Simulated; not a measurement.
# The cost of calculations on C3H6B2

C3H6B2 has 11 atoms, and is taken here as neutral and with spin multiplicity 3, which need not be its ground state. A run at the PBE-QIDH/def2-SVP level (100 basis functions) took 13 s, on 2 threads of an Arm Neoverse V1. Every run below took under a minute.

Neighbour distances: C–C 1.36 to 1.50 Å, B–C 1.49 to 1.76 Å, C–H 1.09 Å, B–H 1.19 to 1.20 Å. Single points with forces, run with an electronic-structure code. Settings: unrestricted. Each one ran with 2 threads of an Arm Neoverse V1.
- CAM-B3LYP (6-31G, 57 functions): 4.1 s; energy −167.23259 hartree, dipole 2.68 D
- PBE-QIDH (def2-SVP, 100 functions; 5 frozen orbitals; scalar-relativistic): 13 s; energy −167.03371 hartree

No cost ratio is given, since the runs differ in settings.

The PBE-QIDH/def2-SVP run was launched with `dft run in.yaml --threads 2 --pin off --events-out ev --progress --plain --max-ram 4352MiB`.

Each time is the wall time of a single run on a host shared with other jobs, which makes it rough. The times of the program are those of a development build of December 2026. Unless noted, its times include a search for a lower state from other starts. The results hold for the settings shown, and need not be converged.
